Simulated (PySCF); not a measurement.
Timings for CH7AlO: PBE, CCSD(T) and more

CH7AlO has 10 atoms, and is taken here as neutral and with spin multiplicity 1. A run at the CCSD(T)/def2-TZVPP level (202 basis functions) needed 8.9 min in PySCF, on 2 threads of an Intel Xeon Platinum 8259CL (Cascade Lake). Every run below took under ten minutes.

Neighbour distances: Al–O 1.85 Å, C–O 1.41 Å, Al–H 1.58 to 1.79 Å, C–H 1.09 to 1.10 Å. The geometry comes from a search for a transition state. Single points, computed with PySCF 2.14.0. Settings: def2-TZVPP (202 functions); density fitting. Each one ran with 2 threads of an Intel Xeon Platinum 8259CL (Cascade Lake).

Method     Energy (hartree)  Correlation energy (hartree)  HOMO–LUMO gap (eV)  Dipole (D)  Wall time  Notes
PBE-D4     −359.70447        –                             5.35                2.08        17 s
SVWN5      −357.97836        –                             5.18                2.08        16 s
r²SCAN-D4  −359.89388        –                             6.03                2.13        36 s
B3LYP-D4   −360.02784        –                             7.07                2.09        16 s
PBE0-D4    −359.73579        –                             7.47                2.09        15 s
ωB97M-V    −359.89928        –                             11.29               2.11        1.8 min
B2PLYP     −359.77231        –                             –                   –           14 s       7 frozen orbitals
MP2        −359.26993        −0.54572                      –                   –           3.6 s      7 frozen orbitals
CCSD(T)    −359.32573        −0.60152                      –                   –           8.9 min    7 frozen orbitals

With matching settings and hardware, B2PLYP took about 0.83 times as long as PBE-D4, MP2 about 0.21 times and CCSD(T) about 31 times. A ratio under one can come from fewer iterations or a quieter host. MP2 gives 91 % of the correlation energy of CCSD(T).

The CCSD(T) run was launched with:
    python input.py

Each time is the wall time of a single run on a host shared with other jobs, which makes it rough. Results belong to these settings; their convergence is not shown here.
